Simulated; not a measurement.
# CH3FIOSi: results and run times by method

CH3FIOSi (SMILES CO[Si](F)I) has 8 atoms, and is taken here as neutral and with spin multiplicity 2. A run at the CCSD(T)/def2-TZVPP level (227 basis functions) took 16 s, on one NVIDIA H100 GPU and 2 threads of an AMD EPYC 7R13 (Zen 3).

Neighbour distances include: Si–I 2.46 Å, Si–F 1.60 Å, Si–O 1.61 Å, C–O 1.42 Å. Single points, computed with an electronic-structure code. Settings: unrestricted; core potential.

| Method | Basis | Energy (hartree) | Correlation energy (hartree) | Dipole (D) | Wall time | Hardware | Notes |
| --- | --- | --- | --- | --- | --- | --- | --- |
| LDA | def2-TZVPP (227 functions) | −799.26915 | – | – | 2.4 s | 2 threads, AMD EPYC 7R13 (Zen 3) |  |
| revPBE-D4 | def2-TZVPP (227 functions) | −802.30622 | – | – | 4.3 s | 2 threads, AMD EPYC 7R13 (Zen 3) |  |
| B97M-V | def2-TZVPP (227 functions) | −802.22899 | – | – | 19 s | 2 threads, AMD EPYC 7R13 (Zen 3) |  |
| r²SCAN-D4 | def2-TZVPP (227 functions) | −802.37519 | – | 1.62 | 9.5 s | 2 threads, AMD EPYC 7R13 (Zen 3) | also forces |
| BHLYP-D4 | def2-TZVPP (227 functions) | −802.24812 | – | – | 9.5 s | 2 threads, AMD EPYC 7R13 (Zen 3) |  |
| HSE06-D4 | def2-TZVPP (227 functions) | −802.03747 | – | – | 8.5 s | 2 threads, AMD EPYC 7R13 (Zen 3) |  |
| PBE0-D4 | def2-TZVPP (227 functions) | −802.05535 | – | – | 8.5 s | 2 threads, AMD EPYC 7R13 (Zen 3) |  |
| PBE-QIDH | def2-TZVPP (227 functions) | −801.78417 | – | – | 12 s | 2 threads, AMD EPYC 7R13 (Zen 3) | 12 frozen orbitals |
| MP2 | def2-QZVPP (413 functions) | −801.22813 | −1.47826 | – | 7.5 s | 1 × NVIDIA H100 + 2 threads, AMD EPYC 7R13 (Zen 3) | 12 frozen orbitals |
| RPA@PBE | def2-TZVPP (227 functions) | −801.45930 | −1.79739 | – | 14 s | 2 threads, AMD EPYC 7R13 (Zen 3) | 12 frozen orbitals |
| CCSD(T) | def2-TZVPP (227 functions) | −800.99907 | −1.27039 | – | 16 s | 1 × NVIDIA H100 + 2 threads, AMD EPYC 7R13 (Zen 3) | 12 frozen orbitals |

No ratio to LDA/def2-TZVPP is drawn for the higher levels, because of different hardware or settings or searches for a lower state.

The CCSD(T)/def2-TZVPP run was launched with `dft run in.yaml --threads 2 --pin off --events-out ev --progress --plain --max-ram 32768MiB --backend cuda --devices 0, --max-vram 18GiB`.

Times are wall-clock times, each measured once on a shared host, where other jobs can slow it. Other jobs may have used the GPU too. The program was a development build of December 2026, and later builds may differ in speed. Unless noted, its times include a search for a lower state from other starts. Results belong to these settings; their convergence is not shown here.
